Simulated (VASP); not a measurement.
# How long does r²SCAN take for Ba2Te2?

The system is a slab of composition Ba2Te2. A run at the r²SCAN-D4 level (4 atoms, 3×3×1 k mesh) needed 3.8 min in VASP, with 1 MPI rank on an AMD EPYC 9R45 (Zen 5). Every run below took under five minutes.

Cell: 4 atoms, edges of 4.822, 4.822 and 19.410 Å, angles of 90°. Single point with forces and stress, computed with VASP 6.6.1. Settings: plane waves to 400 eV with PAW (Ba_sv, Te); a 3×3×1 k mesh; no spin polarisation. PBE took 45 s with 1 MPI rank on an Intel Xeon Platinum 8375C (Ice Lake). Result: gap 1.57 eV, largest force 0.219 eV/Å.

Another structure of this composition: 4 atoms, edges of 6.028, 4.262 and 15.014 Å, angles of 90°. Single point with forces, stress and fields on a grid, computed with VASP 6.6.1. Settings: plane waves to 520 eV with PAW (Ba_sv, Te); a 3×3×1 k mesh; no spin polarisation. r²SCAN-D4 took 3.8 min with 1 MPI rank on an AMD EPYC 9R45 (Zen 5). Result: gap 1.06 eV, largest force 0.512 eV/Å.

The forces show that the atoms are well away from equilibrium. The time of r²SCAN-D4 includes a first step with PBE, which took 41 s.

Each step of the r²SCAN-D4 run was launched with `mpirun -np 1 vasp_std > vasp.out`.

Times are wall-clock times, each measured once on a host shared with other jobs, which makes it rough. Gaps lie between the cell's highest filled and lowest empty level on the k mesh. Results belong to these settings; their convergence is not shown here.
